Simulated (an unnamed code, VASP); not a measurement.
# Timings for Ba8Hf5Zr3O24: PBEsol and HSE06

The system is a periodic cell of composition Ba8Hf5Zr3O24. A run at the HSE06 level (40 atoms, 1×1×1 shifted k mesh) finished in 12 min in VASP, with 1 MPI rank on an AMD EPYC 9R45 (Zen 5).

Cell: 40 atoms, edges of 8.332 Å, angles of 90°, 14.46 Å³ per atom. Single points with forces and stress, run with VASP 6.6.1. Settings: plane waves to 520 eV with PAW (Ba_sv, Hf_pv, O, Zr_sv); a 1×1×1 shifted k mesh; no spin polarisation; symmetry off.
- PBEsol (also fields on a grid): 29 min with 1 MPI rank on an Intel Xeon Platinum 8259CL (Cascade Lake); gap 4.14 eV, pressure 0.2 GPa, largest force 0.165 eV/Å
- HSE06 (PRECFOCK = Fast): 12 min with 1 MPI rank on an AMD EPYC 9R45 (Zen 5); gap 5.80 eV, pressure 1.1 GPa, largest force 0.162 eV/Å

No cost ratio is given, since the runs differ in hardware and settings. From PBEsol to HSE06 the gap goes from 4.14 to 5.80 eV. The time of HSE06 includes a first step with PBE, which took 2.4 min.

The cell is the same as above. Single point with forces, populations and analysis of states, computed with the unnamed code. Settings: plane waves to 420 eV with PAW; a 1×1×1 shifted k mesh; no spin polarisation; symmetry off. HSE06 result: gap 5.83 eV, largest force 0.079 eV/Å.

Each step of the HSE06 (VASP) run was launched with `mpirun -np 1 vasp_std > vasp.out`.

Each time is the wall time of a single run on a host shared with other jobs, which makes it rough. The unnamed code was a development build of December 2026. Gaps are read on the k mesh, which can miss the band edges. The 1×1×1 mesh is coarse, and a denser one would cost more. The results hold for the settings shown, and need not be converged.
